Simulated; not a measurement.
# How long does RPA@PBE take for WPt3?

WPt3 has 4 atoms, and is taken here as neutral and with spin multiplicity 3, which need not be its ground state. A run at the RPA@PBE/def2-TZVP level (160 basis functions) took 19 s, on 4 threads of an Arm Neoverse N1, building on an earlier run.

Neighbour distances: Pt–Pt 3.12 Å, W–Pt 2.27 to 2.31 Å. Single points, computed with an electronic-structure code. Settings: def2-TZVP (160 functions); unrestricted; no search from other starts; core potential; started from an earlier run. Each one ran with 4 threads of an Arm Neoverse N1.

| Method | Energy (hartree) | Correlation energy (hartree) | Wall time | Notes |
| --- | --- | --- | --- | --- |
| PBE-D4 | −425.38967 | – | 8.0 s |  |
| B97M-V | −425.08859 | – | 36 s |  |
| r²SCAN-D4 | −425.37118 | – | 27 s |  |
| BHLYP-D4 | −424.52418 | – | 23 s |  |
| PBE0-D4 | −425.11122 | – | 16 s |  |
| ωB97M-V | −424.71665 | – | 2.3 min |  |
| B2PLYP | −424.48068 | – | 27 s | no frozen orbitals |
| MP2 | −423.30271 | −1.74627 | 30 s | no frozen orbitals |
| RPA@PBE | −423.75196 | −2.34051 | 19 s | no frozen orbitals |

No ratio to PBE-D4 is drawn for the higher levels, because of a start from an earlier run. ⟨S²⟩ of the unrestricted determinant reaches 3.67, against 2.00 for a pure spin state.

The RPA@PBE run was launched with `dft run in.yaml --threads 4 --pin off --events-out ev --progress --plain --max-ram 3916MiB`.

Each time is the wall time of a single run on a shared host, where other jobs can slow it. The times of the program are those of a development build of December 2026. The results hold for the settings shown, and need not be converged.
